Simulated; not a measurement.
The cost of calculations on Li5Sn2

The system is a crystal of composition Li5Sn2. A run at the r²SCAN level (7 atoms, 6×6×6 k mesh) needed 12 s, on 1 thread of an Arm Neoverse V2.

Starting cell: 7 atoms, space group P6/mmm, edges of 4.140, 4.140 and 8.673 Å, angles of 90°, 90° and 120°, 18.39 Å³ per atom. Relaxation of cell and atoms, computed with an electronic-structure code. Settings: plane waves to 420 eV with PAW; a 5×5×2 k mesh; no spin polarisation. PBE took 25 s on 1 thread of an Arm Neoverse V2. Result: relaxed volume 24.01 Å³/atom, no gap.

Another cell: 7 atoms, space group P6/mmm, edges of 5.538, 5.538 and 5.084 Å, angles of 90°, 90° and 120°, 19.29 Å³ per atom. Single point with forces and stress, run with an electronic-structure code. Settings: plane waves to 500 eV with PAW; a 6×6×6 k mesh; no spin polarisation. r²SCAN took 12 s on 1 thread of an Arm Neoverse V2. Result: no gap, pressure −0.3 GPa, largest force 0.077 eV/Å.

The r²SCAN run was launched with:
    dft run input.yaml --threads 1 --pin off --max-ram 2560MiB --backend cpu --events-out ev --progress --plain --runs-dir out

Each time is the wall time of a single run on a shared host, where other jobs can slow it. The times of the program are those of a development build of December 2026. Results belong to these settings; their convergence is not shown here.
